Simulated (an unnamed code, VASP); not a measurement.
# CaY2Te4 at 2 levels of theory: results, times and hardware

The system is a crystal of composition CaY2Te4. A relaxation of cell and atoms at the r²SCAN+rVV10 level (7 atoms, 6×6×6 k mesh) took 2.3 min in the unnamed code, on 4 threads of an Arm Neoverse V1.

Starting cell: 7 atoms, space group R-3m, edges of 12.570 Å, angles of 23.2°, 38.77 Å³ per atom. Relaxation of cell and atoms, run with the unnamed code. Settings: plane waves to 500 eV with PAW; a 6×6×6 k mesh; no spin polarisation. r²SCAN+rVV10 took 2.3 min on 4 threads of an Arm Neoverse V1. Result: relaxed volume 39.78 Å³/atom, gap 1.17 eV.

The cell is the same as at the start above. Single point with forces and stress, computed with VASP 6.6.1. Settings: plane waves to 500 eV with PAW (Ca_sv, Te, Y_sv); a 6×6×6 k mesh; no spin polarisation; PBEsol, with 1 MPI rank on an AMD EPYC (Zen 5). Result: gap 0.76 eV, pressure 0.1 GPa, largest force 0.012 eV/Å.

The r²SCAN+rVV10 run was launched with `dft run input.yaml --threads 4 --pin off --max-ram 4608MiB --backend cpu --events-out ev --progress --plain --runs-dir out`.

Each time is the wall time of a single run on a host shared with other jobs, which makes it rough. The unnamed code was a development build of December 2026, and later builds may differ in speed. Gaps are read on the k mesh, which can miss the band edges. The results hold for the settings shown, and need not be converged.
